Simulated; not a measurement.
# Timings for CH2GaSi: r²SCAN, CCSD(T) and more

CH2GaSi (SMILES [CH]1=[SiH][Ga]1) has 5 atoms, and is taken here as neutral and with spin multiplicity 2. A run at the CCSD(T)/def2-SVP level (74 basis functions) finished in 14 s, on 1 thread of an Arm Neoverse V2. Every run below took under a minute.

Neighbour distances include: Ga–Si 2.36 Å, Ga–C 1.94 Å, Si–C 1.79 Å, Si–H 1.52 Å. Single points, run with an electronic-structure code. Settings: unrestricted. Hardware for each run: 1 thread of an Arm Neoverse V2.
- MP2 (def2-TZVPP, 149 functions; 15 frozen orbitals): 44 s; energy −2251.59279 hartree, correlation energy −0.47402 hartree
- CCSD(T) (def2-SVP, 74 functions; 15 frozen orbitals): 14 s; energy −2251.17947 hartree, correlation energy −0.45551 hartree

No cost ratio is given, since the runs differ in settings.

Another geometry was used too. Neighbour distances include: Ga–Si 2.78 Å, Ga–C 2.09 Å, Si–C 1.79 Å, Si–H 1.50 Å. Single point, computed with an electronic-structure code. Settings: def2-SVP (74 functions); unrestricted; no search from other starts. r²SCAN-D4 took 5.1 s on 1 thread of an Arm Neoverse V2. Result: energy −2253.10929 hartree.

The CCSD(T)/def2-SVP run was launched with `dft run input.yaml --threads 1 --pin off --max-ram 2610MiB --events-out events.jsonl --progress --plain --runs-dir runs`.

Each time is the wall time of a single run on a host shared with other jobs, which makes it rough. The times of the program are those of a development build of December 2026. Unless noted, its times include a search for a lower state from other starts. Results belong to these settings; their convergence is not shown here.
